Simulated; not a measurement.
# What HF and r²SCAN cost for CH2F2Si2

CH2F2Si2 (SMILES F[SiH]=C=[SiH]F) has 7 atoms, and is taken here as neutral and with spin multiplicity 1. A run at the r²SCAN-D4/def2-SVP level (88 basis functions) took 0.90 s, on 1 thread of an AMD EPYC 9R45 (Zen 5). Every run below took under ten seconds.

Neighbour distances: Si–F 1.62 Å, Si–C 1.76 Å, Si–H 1.46 Å. Single points, computed with an electronic-structure code. Hardware for each run: 1 thread of an AMD EPYC 9R45 (Zen 5).
- r²SCAN-D4 (def2-SVP, 88 functions; no search from other starts): 0.90 s; energy −817.42974 hartree, HOMO–LUMO gap 2.52 eV
- HF (STO-3G, 35 functions): 0.12 s; energy −805.61713 hartree

No ratio is drawn from the two times, since the runs differ in settings.

The r²SCAN-D4/def2-SVP run was launched with `dft run input.yaml --threads 1 --pin off --max-ram 2610MiB --events-out events.jsonl --progress --plain --runs-dir runs`.

Each time is the wall time of a single run on a host shared with other jobs, which makes it rough. The program was a development build of December 2026, and later builds may differ in speed. Unless noted, its times include a search for a lower state from other starts. Results belong to these settings; their convergence is not shown here.
